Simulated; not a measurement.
How long does HSE06 take for YSc5O9?

The system is a crystal of composition YSc5O9. A run at the HSE06 level (15 atoms, 6×6×2 k mesh) finished in 2.5 min, on one NVIDIA H100 GPU and 2 threads of an AMD EPYC 7R13 (Zen 3).

Cell: 15 atoms, space group Cm, edges of 6.916, 6.916 and 8.088 Å, angles of 100.8°, 100.8° and 27.1°, 11.52 Å³ per atom. Single points with forces, stress and bands on a path, computed with an electronic-structure code. Settings: no spin polarisation. Each run used one NVIDIA H100 GPU and 2 threads of an AMD EPYC 7R13 (Zen 3).

Method  Basis        k mesh  Gap (eV)  Pressure (GPa)  Largest force (eV/Å)  Wall time
PBE     PAW, 420 eV  8×8×4   3.54      3.3             0.052                 11 s
r²SCAN  PAW, 500 eV  8×8×4   4.04      0.0             0.001                 11 s
HSE06   PAW, 420 eV  6×6×2   5.19      −0.9            0.107                 2.5 min
PBE0    PAW, 420 eV  6×6×2   5.94      −0.9            0.105                 2.6 min

No ratio to PBE is drawn for r²SCAN, HSE06 or PBE0, since the runs differ in settings.

Starting cell: 15 atoms, space group Cm, edges of 6.970, 6.970 and 8.133 Å, angles of 100.9°, 100.9° and 27°, 11.74 Å³ per atom. Relaxation of cell and atoms, computed with an electronic-structure code. Settings: plane waves to 500 eV with PAW; an 8×8×4 k mesh; no spin polarisation. r²SCAN took 50 s on one NVIDIA H100 GPU and 2 threads of an AMD EPYC 7R13 (Zen 3). Result: relaxed volume 11.52 Å³/atom, gap 4.04 eV.

Times are wall-clock times, each measured once on a shared host, where other jobs can slow it. Other jobs may have used the GPU too. The times of the program are those of a development build of December 2026. Gaps are read on the k mesh, which can miss the band edges. The results hold for the settings shown, and need not be converged.
